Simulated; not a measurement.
# What PBE and ωB97M-V cost for C3H11NO3Ti

C3H11NO3Ti has 19 atoms, and is taken here as neutral and with spin multiplicity 1. A run at the ωB97M-V/def2-TZVPP level (435 basis functions) finished in 4.1 s, on one NVIDIA H100 GPU and 4 threads of an AMD EPYC 7R13 (Zen 3). Every run below took under a minute.

Neighbour distances include: Ti–O 1.73 to 1.75 Å, Ti–N 1.87 Å, Ti–C 2.66 to 2.85 Å, C–O 1.39 Å. Single point with forces, computed with an electronic-structure code. Settings: def2-TZVPP (435 functions). ωB97M-V took 4.1 s on one NVIDIA H100 GPU and 4 threads of an AMD EPYC 7R13 (Zen 3). Result: energy −1250.92112 hartree, dipole 1.52 D.

Neighbour distances at the start include: Ti–O 1.96 to 2.00 Å, Ti–N 2.01 Å, Ti–C 2.68 to 2.72 Å, C–O 1.39 to 1.45 Å. Geometry optimisation, computed with an electronic-structure code. Settings: def2-SVP (184 functions). PBE-D4 took 51 s on one NVIDIA H100 GPU and 4 threads of an AMD EPYC 7R13 (Zen 3). Result: energy −1249.92824 hartree, dipole 0.52 D.

Times are wall-clock times, each measured once on a host shared with other jobs, which makes it rough. Other jobs may have used the GPU too. The program was a development build of December 2026, and later builds may differ in speed. Unless noted, its times include a search for a lower state from other starts. The results hold for the settings shown, and need not be converged.
